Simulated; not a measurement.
# Timings for GeF2: PBE and r²SCAN

The system is a crystal of composition GeF2. A run at the r²SCAN level (6 atoms, 6×6×6 k mesh) took 30 s, on 1 thread of an Intel Xeon at 2.5 GHz (Skylake/Cascade Lake), building on an earlier run. Every run below took under a minute.

Cell: 6 atoms, space group P4_2/mnm, edges of 5.236, 5.236 and 3.551 Å, angles of 90°, 16.22 Å³ per atom. Single points with analysis of states, computed with an electronic-structure code. Settings: a 6×6×6 k mesh; no spin polarisation; started from an earlier run. Each one ran with 1 thread of an Intel Xeon at 2.5 GHz (Skylake/Cascade Lake).

| Method | Basis | Gap (eV) | Wall time |
| --- | --- | --- | --- |
| PBE | PAW, 420 eV | 3.01 | 16 s |
| r²SCAN | PAW, 500 eV | 3.27 | 30 s |

No cost ratio is given, since the runs differ in settings.

Starting cell: 6 atoms, space group P4_2/mnm, edges of 5.165, 5.165 and 3.491 Å, angles of 90°, 15.52 Å³ per atom. Relaxation of cell and atoms, run with an electronic-structure code. Settings: plane waves to 500 eV with PAW; a 4×4×6 k mesh; no spin polarisation. r²SCAN+rVV10 took 44 s on 2 threads of an Arm Neoverse V1. Result: relaxed volume 15.44 Å³/atom, gap 3.10 eV.

The r²SCAN run was launched with `dft run input.yaml --threads 1 --pin off --max-ram 2560MiB --backend cpu --events-out ev --progress --plain --runs-dir out`.

Times are wall-clock times, each measured once on a host shared with other jobs, which makes it rough. The times of the program are those of a development build of December 2026. Gaps are read on the k mesh, which can miss the band edges. The results hold for the settings shown, and need not be converged.
